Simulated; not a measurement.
# Eu3Ir4Ge4 at 2 levels of theory: results, times and hardware

The system is a periodic cell of composition Eu3Ir4Ge4. A run at the r²SCAN level (22 atoms, 4×4×4 k mesh) needed 3.3 min, on 8 threads of an Arm Neoverse V1. Every run below took under five minutes.

Cell: 22 atoms, space group I-43m, edges of 7.650 Å, angles of 90°, 20.35 Å³ per atom. Single point with forces, stress and populations, computed with an electronic-structure code. Settings: plane waves to 500 eV with PAW; a 4×4×4 k mesh; spin-polarised. r²SCAN took 3.3 min on 8 threads of an Arm Neoverse V1. Result: no gap, pressure 0.0 GPa, net moment 40.73 μB.

Another cell: 22 atoms, space group I-43m, edges of 7.600 Å, angles of 90°, 19.95 Å³ per atom. Single point with forces, stress and populations, computed with an electronic-structure code. Settings: plane waves to 420 eV with PAW; a 4×4×4 k mesh; spin-polarised. PBEsol took 84 s on 8 threads of an Arm Neoverse V2. Result: no gap, pressure 0.0 GPa, largest force 0.007 eV/Å, net moment 40.41 μB.

The r²SCAN run was launched with `dft run input.yaml --threads 8 --pin off --max-ram 14336MiB --backend cpu --events-out ev --progress --plain --runs-dir out`.

Each time is the wall time of a single run on a host shared with other jobs, which makes it rough. The program was a development build of December 2026, and later builds may differ in speed. Some runs may not have reached the lowest state. The results hold for the settings shown, and need not be converged.
